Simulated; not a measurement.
# What BLYP and CCSD(T) cost for C2H5FSSi

C2H5FSSi (SMILES C=C(F)[SiH2]S) has 10 atoms, and is taken here as neutral and with spin multiplicity 1. A run at the CCSD(T)/def2-TZVPP level (247 basis functions) took 35 s, on 4 threads of an AMD EPYC 9R45 (Zen 5).

Neighbour distances include: Si–S 2.13 Å, Si–C 1.87 Å, C–F 1.35 Å, C–C 1.32 Å. Single points, computed with an electronic-structure code. Hardware for each run: 4 threads of an AMD EPYC 9R45 (Zen 5).

| Method | Basis | Energy (hartree) | Correlation energy (hartree) | HOMO–LUMO gap (eV) | Dipole (D) | Wall time | Notes |
| --- | --- | --- | --- | --- | --- | --- | --- |
| BLYP-D4 | def2-TZVPP (247 functions) | −866.81210 | – | 4.72 | – | 0.80 s |  |
| revPBE-D4 | def2-TZVPP (247 functions) | −866.67850 | – | 4.77 | – | 0.75 s |  |
| B97M-V | def2-TZVPP (247 functions) | −866.63483 | – | 5.32 | – | 2.6 s |  |
| r²SCAN-D4 | def2-TZVPP (247 functions) | −866.70335 | – | 5.21 | 1.01 | 1.6 s | also forces |
| HSE06-D4 | def2-TZVPP (247 functions) | −866.37397 | – | 6.12 | – | 1.2 s |  |
| PBE0-D4 | def2-TZVPP (247 functions) | −866.39703 | – | 6.90 | – | 1.1 s |  |
| ωB97X | def2-TZVPP (247 functions) | −866.79342 | – | – | – | 2.5 s |  |
| PBE-QIDH | def2-TZVPP (247 functions) | −866.19300 | – | – | – | 2.0 s | 13 frozen orbitals |
| MP2 | def2-QZVPP (461 functions) | −865.61197 | −0.93477 | – | – | 7.0 s | 13 frozen orbitals |
| RPA@PBE | def2-TZVPP (247 functions) | −866.01775 | −1.43370 | – | – | 1.8 s | 13 frozen orbitals |
| CCSD(T) | def2-TZVPP (247 functions) | −865.60045 | −0.95132 | – | – | 35 s | 13 frozen orbitals |

At the same numerical settings on the same kind of machine, PBE-QIDH/def2-TZVPP took about 0.77 times as long as B97M-V/def2-TZVPP, RPA@PBE/def2-TZVPP about 0.67 times and CCSD(T)/def2-TZVPP about 13 times. A ratio under one can come from fewer iterations or a quieter host. No ratio to B97M-V/def2-TZVPP is drawn for MP2/def2-QZVPP, since the runs differ in settings.

The CCSD(T)/def2-TZVPP run was launched with `dft run in.yaml --threads 4 --pin off --events-out ev --progress --plain --max-ram 10444MiB`.

Each time is the wall time of a single run on a shared host, where other jobs can slow it. The program was a development build of December 2026, and later builds may differ in speed. Unless noted, its times include a search for a lower state from other starts. Results belong to these settings; their convergence is not shown here.
